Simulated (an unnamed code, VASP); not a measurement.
The cost of calculations on YN

The system is a crystal of composition YN. A relaxation of cell and atoms at the r²SCAN+rVV10 level (8 atoms, 4×6×6 k mesh) finished in 29 s in the unnamed code, on 4 threads of an Intel Xeon 6975P-C (Granite Rapids).

Starting cell: 8 atoms, space group Fm-3m, edges of 9.709, 3.435 and 3.435 Å, angles of 90°, 14.32 Å³ per atom. Relaxation of cell and atoms, computed with the unnamed code. Further output: fields on a grid. Settings: plane waves to 500 eV with PAW; a 4×6×6 k mesh; no spin polarisation. r²SCAN+rVV10 took 29 s on 4 threads of an Intel Xeon 6975P-C (Granite Rapids). Result: relaxed volume 14.57 Å³/atom, gap 0.54 eV.

The cell is the same as at the start above. Single point with forces, stress and fields on a grid, computed with VASP 6.6.1. Settings: plane waves to 600 eV with PAW (N, Y_sv); a 2×6×6 k mesh; no spin polarisation; PBEsol with 1 MPI rank on a virtual AMD Turin. Result: gap 0.07 eV, pressure −0.2 GPa.

A busy host probably lengthened the run of PBEsol.

The r²SCAN+rVV10 run was launched with:
    dft run input.yaml --threads 4 --pin off --max-ram 4608MiB --backend cpu --events-out ev --progress --plain --runs-dir out

Times are wall-clock times, each measured once on a host shared with other jobs, which makes it rough. The unnamed code was a development build of December 2026, and later builds may differ in speed. Gaps are read on the k mesh, which can miss the band edges. Results belong to these settings; their convergence is not shown here.
